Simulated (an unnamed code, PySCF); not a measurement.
# C3H8GeSi at 4 levels of theory: results, times and hardware

C3H8GeSi (SMILES CC#[C][GeH2][SiH3]) has 13 atoms, and is taken here as neutral and with spin multiplicity 1. A run at the CCSD(T)/def2-SVP level (132 basis functions) took 16 s in the unnamed code, on 4 threads of an Arm Neoverse V1.

Neighbour distances include: Ge–Si 2.38 Å, Ge–C 1.90 Å, C–C 1.22 to 1.45 Å, Ge–H 1.54 Å. Single points, computed with the unnamed code. Each run used 4 threads of an Arm Neoverse V1.

| Method | Basis | Energy (hartree) | Correlation energy (hartree) | Wall time | Notes |
| --- | --- | --- | --- | --- | --- |
| MP2 | def2-TZVPP (295 functions) | −2483.42520 | −0.86259 | 6.0 s | 17 frozen orbitals |
| CCSD(T) | def2-SVP (132 functions) | −2482.87258 | −0.80657 | 16 s | 17 frozen orbitals |

No cost ratio is given, since the runs differ in settings.

Another geometry was used too. Neighbour distances include: Ge–Si 2.37 Å, Ge–C 2.00 Å, C–C 1.25 to 1.42 Å, Ge–H 1.47 to 1.61 Å. TDDFT calculation with polarisability and fields on a grid, computed with PySCF 2.14.0 (with in-house routines). Settings: def2-SVPD (186 functions); density fitting; ωB97X-D (5 singlets and 2 triplets). Result: lowest singlet excitation 5.17 eV, HOMO–LUMO gap 9.86 eV.

Another geometry was used too. Neighbour distances include: Ge–Si 2.34 Å, Ge–C 1.90 Å, C–C 1.21 to 1.45 Å, Ge–H 1.51 Å. Single point, run with the unnamed code. Settings: def2-SVP (132 functions); no search from other starts. r²SCAN-D4 took 1.5 s on 4 threads of an Arm Neoverse V1. Result: energy −2485.01281 hartree.

The CCSD(T)/def2-SVP run was launched with `dft run input.yaml --threads 4 --pin off --max-ram 7830MiB --events-out events.jsonl --progress --plain --runs-dir runs`.

Each time is the wall time of a single run on a host shared with other jobs, which makes it rough. The times of the unnamed code are those of a development build of December 2026. Unless noted, its times include a search for a lower state from other starts. Results belong to these settings; their convergence is not shown here.
